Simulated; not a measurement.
Timings for CH4Cl2HfO2: PBE, CCSD(T) and more

CH4Cl2HfO2 (SMILES C[O][Hf]([OH])([Cl])[Cl]) has 10 atoms, and is taken here as neutral and with spin multiplicity 1. A run at the CCSD(T)/def2-TZVPP level (289 basis functions) took 6.0 s, on one NVIDIA H100 GPU and 2 threads of an AMD EPYC 7R13 (Zen 3). Every run below took under ten seconds.

Neighbour distances include: Hf–Cl 2.36 Å, Hf–O 1.89 to 1.90 Å, C–O 1.39 Å, O–H 0.95 Å. Single points, computed with an electronic-structure code. Settings: core potential. Each run used one NVIDIA H100 GPU and 2 threads of an AMD EPYC 7R13 (Zen 3).

Method     Basis                       Energy (hartree)  Correlation energy (hartree)  HOMO–LUMO gap (eV)  Dipole (D)  Wall time  Notes
PBE-D4     def2-TZVPP (289 functions)  −1159.23468       –                             5.79                3.94        3.6 s      also forces
r²SCAN-D4  def2-TZVPP (289 functions)  −1159.66891       –                             6.34                4.01        3.6 s      also forces
PBE0-D4    def2-TZVPP (289 functions)  −1159.27838       –                             8.09                –           3.1 s
ωB97M-V    def2-TZVPP (289 functions)  −1159.60967       –                             11.98               3.95        7.0 s      also forces
ωB97X-V    def2-TZVPP (289 functions)  −1159.57505       –                             12.56               –           5.0 s
B2PLYP     def2-TZVPP (289 functions)  −1159.30726       –                             –                   –           2.5 s      13 frozen orbitals
MP2        def2-QZVPP (512 functions)  −1158.34900       −1.48350                      –                   –           3.0 s      13 frozen orbitals
CCSD(T)    def2-TZVPP (289 functions)  −1158.26918       −1.43879                      –                   –           6.0 s      13 frozen orbitals

No ratio to PBE-D4/def2-TZVPP is drawn for the higher levels, because of different settings or a GPU on a shared host.

The CCSD(T)/def2-TZVPP run was launched with:
    dft run in.yaml --threads 2 --pin off --events-out ev --progress --plain --max-ram 22528MiB --backend cuda --devices 0, --max-vram 18GiB

Times are wall-clock times, each measured once on a shared host, where other jobs can slow it. Other jobs may have used the GPU too. The program was a development build of December 2026, and later builds may differ in speed. Unless noted, its times include a search for a lower state from other starts. The results hold for the settings shown, and need not be converged.
